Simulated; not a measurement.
C3H11NO3Sn at 11 levels of theory: results, times and hardware

C3H11NO3Sn (SMILES C[O][Sn]([NH2])([O]C)[O]C) has 19 atoms, and is taken here as neutral and with spin multiplicity 1. A run at the CCSD(T)/def2-TZVPP level (421 basis functions) needed 28 s, on one NVIDIA H100 GPU and 4 threads of an AMD EPYC 7R13 (Zen 3). Every run below took under a minute.

Neighbour distances include: Sn–O 1.94 to 1.95 Å, Sn–N 2.00 Å, C–O 1.41 Å, N–H 1.01 Å. Single points, run with an electronic-structure code. Settings: core potential. Hardware for each run: one NVIDIA H100 GPU and 4 threads of an AMD EPYC 7R13 (Zen 3).

Method        Basis                       Energy (hartree)  Correlation energy (hartree)  HOMO–LUMO gap (eV)  Dipole (D)  Wall time  Notes
LDA           def2-TZVPP (421 functions)  −612.31657        –                             3.96                –           9.5 s
BLYP-D4       def2-TZVPP (421 functions)  −615.70999        –                             4.10                –           9.1 s
B97M-V        def2-TZVPP (421 functions)  −615.77895        –                             4.77                –           13 s
r²SCAN-D4     def2-TZVPP (421 functions)  −615.72414        –                             4.75                1.81        8.0 s      also forces
CAM-B3LYP-D4  def2-TZVPP (421 functions)  −615.68977        –                             9.13                –           13 s
HSE06-D4      def2-TZVPP (421 functions)  −615.39410        –                             5.91                –           12 s
PBE0-D4       def2-TZVPP (421 functions)  −615.41673        –                             6.69                –           12 s
B2PLYP        def2-TZVPP (421 functions)  −615.34587        –                             –                   –           12 s       11 frozen orbitals
MP2           def2-QZVPP (811 functions)  −614.70852        −2.10137                      –                   –           17 s       11 frozen orbitals
RPA@PBE       def2-TZVPP (421 functions)  −615.24470        −2.77141                      –                   –           11 s       11 frozen orbitals
CCSD(T)       def2-TZVPP (421 functions)  −614.46901        −1.88477                      –                   –           28 s       11 frozen orbitals

No ratio to LDA/def2-TZVPP is drawn for the higher levels, because of different settings or a GPU on a shared host. A busy host probably lengthened several of these runs.

The CCSD(T)/def2-TZVPP run was launched with:
    dft run in.yaml --threads 4 --pin off --events-out ev --progress --plain --max-ram 66560MiB --backend cuda --devices 0, --max-vram 37GiB

Times are wall-clock times, each measured once on a shared host, where other jobs can slow it. Other jobs may have used the GPU too. The times of the program are those of a development build of December 2026. Unless noted, its times include a search for a lower state from other starts. Results belong to these settings; their convergence is not shown here.
